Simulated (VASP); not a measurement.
# What PBE and PBE0 cost for CH2BrI

The system is CH2BrI in a periodic box. A run at the PBE0-D4 level (5 atoms, 1×1×1 k mesh) took 5.5 min in VASP, with 1 MPI rank on an Intel Xeon Platinum 8488C (Sapphire Rapids).

Cell: 5 atoms, edges of 13.000, 11.000 and 12.000 Å, angles of 90°. Single points with forces and stress, run with VASP 6.6.1. Settings: plane waves to 520 eV with PAW (Br, C, H, I); a 1×1×1 k mesh; no spin polarisation. Each run used 1 MPI rank on an Intel Xeon Platinum 8488C (Sapphire Rapids).
- PBE (also fields on a grid): 3.0 min; gap 3.99 eV, largest force 0.413 eV/Å
- SCAN-D4: 14 min; gap 4.44 eV, largest force 0.236 eV/Å
- PBE0-D4 (PRECFOCK = Fast; also fields on a grid): 5.5 min; gap 6.00 eV, largest force 0.062 eV/Å

No ratio to PBE is drawn for SCAN-D4 or PBE0-D4, since the runs differ in settings. The gap is 2.01 eV wider with PBE0-D4 than with PBE. The time of PBE0-D4 includes a first step with PBE, which took 2.0 min.

Each step of the PBE0-D4 run was launched with `mpirun -np 1 vasp_gam > vasp.out`.

Each time is the wall time of a single run on a shared host, where other jobs can slow it. Gaps lie between the cell's highest filled and lowest empty level on the k mesh. Results belong to these settings; their convergence is not shown here.
